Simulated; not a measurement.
# Timings for CH3OSi: PBE, CCSD(T) and more

CH3OSi has 6 atoms, and is taken here as neutral and with spin multiplicity 2. A run at the CCSD(T)/def2-TZVPP level (146 basis functions) needed 47 s, on 2 threads of an Arm Neoverse V1.

Neighbour distances: Si–O 1.52 Å, Si–C 1.81 Å, Si–H 1.48 Å, C–H 1.09 Å. Single points, run with an electronic-structure code. Settings: def2-TZVPP (146 functions); unrestricted. Each one ran with 2 threads of an Arm Neoverse V1.
- PBE-D4: 2.3 s; energy −404.35416 hartree
- r²SCAN-D4: 4.5 s; energy −404.54998 hartree
- B3LYP-D4: 2.5 s; energy −404.66441 hartree
- PBE0-D4: 2.6 s; energy −404.38058 hartree
- ωB97M-V: 8.0 s; energy −404.56769 hartree
- CCSD(T) (7 frozen orbitals): 47 s; energy −403.96857 hartree, correlation energy −0.53691 hartree

No ratio to PBE-D4 is drawn for the higher levels, because of different settings or searches for a lower state.

The CCSD(T) run was launched with `dft run in.yaml --threads 2 --pin off --events-out ev --progress --plain --max-ram 4352MiB`.

Times are wall-clock times, each measured once on a host shared with other jobs, which makes it rough. The times of the program are those of a development build of December 2026. Unless noted, its times include a search for a lower state from other starts. Results belong to these settings; their convergence is not shown here.
